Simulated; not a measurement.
# The cost of calculations on GeH2O2Cl2

GeH2O2Cl2 has 7 atoms, and is taken here with a charge of +1 and with spin multiplicity 2. A run at the PBE0-D4/def2-TZVP level (196 basis functions) finished in 19 s, on 4 threads of an Arm Neoverse V1, building on an earlier run. Every run below took under a minute.

Neighbour distances: Ge–Cl 2.14 Å, Ge–O 1.74 Å, O–H 0.96 Å. Single points, computed with an electronic-structure code. Settings: def2-TZVP (196 functions); unrestricted; no search from other starts; started from an earlier run. Each run used 4 threads of an Arm Neoverse V1.

| Method | Energy (hartree) | Wall time |
| --- | --- | --- |
| PBE-D4 | −3148.06689 | 4.5 s |
| r²SCAN-D4 | −3148.75937 | 12 s |
| PBE0-D4 | −3148.16433 | 19 s |

No ratio to PBE-D4 is drawn for r²SCAN-D4 or PBE0-D4, because of a start from an earlier run.

The PBE0-D4 run was launched with `dft run in.yaml --threads 4 --pin off --events-out ev --progress --plain --max-ram 3916MiB`.

Times are wall-clock times, each measured once on a shared host, where other jobs can slow it. The program was a development build of December 2026, and later builds may differ in speed. Results belong to these settings; their convergence is not shown here.
